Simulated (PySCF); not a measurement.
# What OPBE and PBE0 cost for C2H15FOS3Si5

C2H15FOS3Si5 (SMILES CO[SiH2]S[SiH]([SiH3])S[SiH2]S[SiH](C)F) has 27 atoms, and is taken here as neutral and with spin multiplicity 1. An NMR calculation at the PBE0/6-31G* level (230 basis functions) needed 92 s in PySCF, on 1 thread of an Intel Xeon Platinum 8488C (Sapphire Rapids). Every run below took under five minutes.

Neighbour distances include: Si–S 2.12 to 2.18 Å, Si–Si 2.32 Å, Si–F 1.61 Å, Si–O 1.63 Å. NMR calculations, run with PySCF 2.14.0 (with in-house routines). Settings: 6-31G* (230 functions); density fitting. Hardware for each run: 1 thread of an Intel Xeon Platinum 8488C (Sapphire Rapids).

| Method | Mean C shielding (ppm) | Mean H shielding (ppm) | HOMO–LUMO gap (eV) | Wall time |
| --- | --- | --- | --- | --- |
| OPBE | 167.7 | 28.38 | 4.37 | 1.9 min |
| PBE0 | 168.9 | 28.46 | 6.19 | 92 s |

No ratio is drawn from the two times, since the runs differ in settings.

Each time is the wall time of a single run on a shared host, where other jobs can slow it. The results hold for the settings shown, and need not be converged.
